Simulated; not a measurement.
C4H6Zn: results and run times by method

C4H6Zn has 11 atoms, and is taken here as neutral and with spin multiplicity 1. A run at the r²SCAN-D4/def2-SVP level (117 basis functions) needed 9.3 s, on 2 threads of an AMD EPYC (Zen 3). Every run below took under a minute.

Neighbour distances: Zn–C 2.31 Å, C–C 1.31 to 1.50 Å, C–H 1.08 to 1.09 Å. Single points, computed with an electronic-structure code. Hardware for each run: 2 threads of an AMD EPYC (Zen 3).

Method     Basis                     Energy (hartree)  Wall time  Notes
r²SCAN-D4  def2-SVP (117 functions)  −1934.85037       9.3 s      no search from other starts
HF         STO-3G (44 functions)     −1910.15754       15 s

No cost ratio is given, since the runs differ in settings.

The r²SCAN-D4/def2-SVP run was launched with:
    dft run input.yaml --threads 2 --pin off --max-ram 4350MiB --events-out events.jsonl --progress --plain --runs-dir runs

Each time is the wall time of a single run on a shared host, where other jobs can slow it. The program was a development build of December 2026, and later builds may differ in speed. Unless noted, its times include a search for a lower state from other starts. Results belong to these settings; their convergence is not shown here.
